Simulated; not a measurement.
# How long does r²SCAN take for C3H4BeO?

C3H4BeO (SMILES [BeH][O]C1=CC1) has 9 atoms, and is taken here as neutral and with spin multiplicity 1. A run at the r²SCAN-D4/def2-SVP level (85 basis functions) finished in 2.2 s, on 1 thread of an Arm Neoverse V1. Every run below took under ten seconds.

Neighbour distances include: C–O 1.29 Å, C–C 1.30 to 1.51 Å, Be–O 1.38 Å, C–H 1.06 to 1.09 Å. Single points, run with an electronic-structure code. Each one ran with 1 thread of an Arm Neoverse V1.
- r²SCAN-D4 (def2-SVP, 85 functions; no search from other starts): 2.2 s; energy −206.35323 hartree
- HF (STO-3G, 29 functions): 0.28 s; energy −202.76931 hartree

No ratio is drawn from the two times, since the runs differ in settings.

The r²SCAN-D4/def2-SVP run was launched with `dft run input.yaml --threads 1 --pin off --max-ram 2610MiB --events-out events.jsonl --progress --plain --runs-dir runs`.

Each time is the wall time of a single run on a shared host, where other jobs can slow it. The times of the program are those of a development build of December 2026. Unless noted, its times include a search for a lower state from other starts. Results belong to these settings; their convergence is not shown here.
